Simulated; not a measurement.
# The cost of calculations on CFSi

CFSi has 3 atoms, and is taken here as neutral and with spin multiplicity 2. A run at the CCSD(T)/def2-QZVPP level (184 basis functions) needed 2.6 min, on 4 threads of an Arm Neoverse V2. Every run below took under five minutes.

Neighbour distances: Si–F 1.59 Å, Si–C 1.73 Å. Single points, computed with an electronic-structure code. Settings: unrestricted.

| Method | Basis | Energy (hartree) | Correlation energy (hartree) | Wall time | Hardware | Notes |
| --- | --- | --- | --- | --- | --- | --- |
| BLYP | cc-pVDZ (46 functions) | −427.24147 | – | 2.1 s | 1 thread, Arm Neoverse V2 |  |
| PBE | cc-pVDZ (46 functions) | −426.96445 | – | 1.3 s | 1 thread, Arm Neoverse V2 |  |
| r²SCAN | cc-pVDZ (46 functions) | −427.15924 | – | 6.5 s | 1 thread, Arm Neoverse V2 |  |
| HF | cc-pVDZ (46 functions) | −426.05259 | – | 1.4 s | 1 thread, Arm Neoverse V2 |  |
| B3LYP | cc-pVDZ (46 functions) | −427.26321 | – | 1.7 s | 1 thread, Arm Neoverse V2 |  |
| PBE0 | cc-pVDZ (46 functions) | −426.97804 | – | 2.0 s | 1 thread, Arm Neoverse V2 |  |
| ωB97M-V | cc-pVDZ (46 functions) | −427.18879 | – | 7.0 s | 1 thread, Arm Neoverse V2 |  |
| B2PLYP | cc-pVDZ (46 functions) | −427.01083 | – | 6.0 s | 1 thread, Arm Neoverse V2 | 7 frozen orbitals |
| MP2 | STO-3G (19 functions) | −420.84340 | −0.07860 | 0.36 s | 1 thread, Arm Neoverse V2 | 7 frozen orbitals; also forces |
| RPA@PBE | cc-pVDZ (46 functions) | −426.62634 | −0.62539 | 2.0 s | 1 thread, Arm Neoverse V2 | 7 frozen orbitals |
| CCSD(T) | cc-pVDZ (46 functions) | −426.46352 | −0.41782 | 12 s | 1 thread, Arm Neoverse V2 | 7 frozen orbitals |
| CCSD(T) | cc-pVTZ (94 functions) | −426.63653 | −0.52212 | 33 s | 1 × NVIDIA H100 + 2 threads, AMD EPYC 7R13 (Zen 3) | 7 frozen orbitals |
| CCSD(T) | def2-QZVPP (184 functions) | −426.69264 | −0.55684 | 2.6 min | 4 threads, Arm Neoverse V2 | 7 frozen orbitals |
| CCSDT(Q) | cc-pVDZ (46 functions) | −426.47075 | −0.42505 | 55 s | 1 thread, Arm Neoverse V2 | 7 frozen orbitals |

No ratio to PBE/cc-pVDZ is drawn for the higher levels, because of different hardware or settings or searches for a lower state. Some correlated runs don't start from the lowest Hartree–Fock determinant. ⟨S²⟩ of the unrestricted determinant reaches 1.71, against 0.75 for a pure spin state. CCSDT(Q)/cc-pVDZ lies 7.23 millihartree below CCSD(T)/cc-pVDZ. The T1 diagnostic reaches 0.098, so coupled cluster is less dependable here than usual.

Another geometry was used too. Neighbour distances: Si–F 1.60 Å, Si–C 1.73 Å. The geometry need not be a minimum. Single points, computed with an electronic-structure code. Each one ran with 1 thread of an Arm Neoverse V2.

| Method | Basis | Energy (hartree) | Wall time | Notes |
| --- | --- | --- | --- | --- |
| PBE | cc-pVDZ (46 functions) | −426.96540 | 6.0 s | unrestricted |
| SC-NEVPT2(3,9) | cc-pVDZ (46 functions) | −426.42468 | 6.5 s | frozen core; restricted open-shell; density fitting |
| full CI | STO-3G (19 functions) | −420.92290 | 7.0 s | 7 frozen orbitals; restricted open-shell; also forces |

No ratio to PBE/cc-pVDZ is drawn for SC-NEVPT2(3,9)/cc-pVDZ or full CI/STO-3G, since the runs differ in settings.

The CCSD(T)/def2-QZVPP run was launched with `dft run in.yaml --threads 4 --pin off --events-out ev --progress --plain --max-ram 9574MiB`.

Each time is the wall time of a single run on a host shared with other jobs, which makes it rough. Other jobs may have used the GPU too. The times of the program are those of a development build of December 2026. Unless noted, its times include a search for a lower state from other starts. Results belong to these settings; their convergence is not shown here.
